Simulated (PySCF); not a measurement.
# Timings for C6H8N2: KT3 and PBE0

C6H8N2 (SMILES c1cn(C2CC2)cn1) has 16 atoms, and is taken here as neutral and with spin multiplicity 1. An NMR calculation at the PBE0/pcSseg-1 level (176 basis functions) took 28 s in PySCF, on 1 thread of an Arm Neoverse V1.

Neighbour distances: C–N 1.30 to 1.42 Å, C–C 1.36 to 1.50 Å, C–H 1.07 to 1.09 Å. NMR calculations with field gradients, computed with PySCF 2.14.0 (with in-house routines). Settings: density fitting.

| Method | Basis | Mean C shielding (ppm) | Mean H shielding (ppm) | HOMO–LUMO gap (eV) | Wall time | Hardware | Notes |
| --- | --- | --- | --- | --- | --- | --- | --- |
| KT3 | def2-SVP (152 functions) | 128.3 | 28.50 | 5.22 | 23 s | 1 thread, Intel Xeon at 2.6 GHz | continuum solvent, cyclohexane |
| PBE0 | pcSseg-1 (176 functions) | 112.6 | 28.15 | 7.10 | 28 s | 1 thread, Arm Neoverse V1 | also fields on a grid |

No ratio is drawn from the two times, since the runs differ in hardware and settings.

Times are wall-clock times, each measured once on a shared host, where other jobs can slow it. The results hold for the settings shown, and need not be converged.
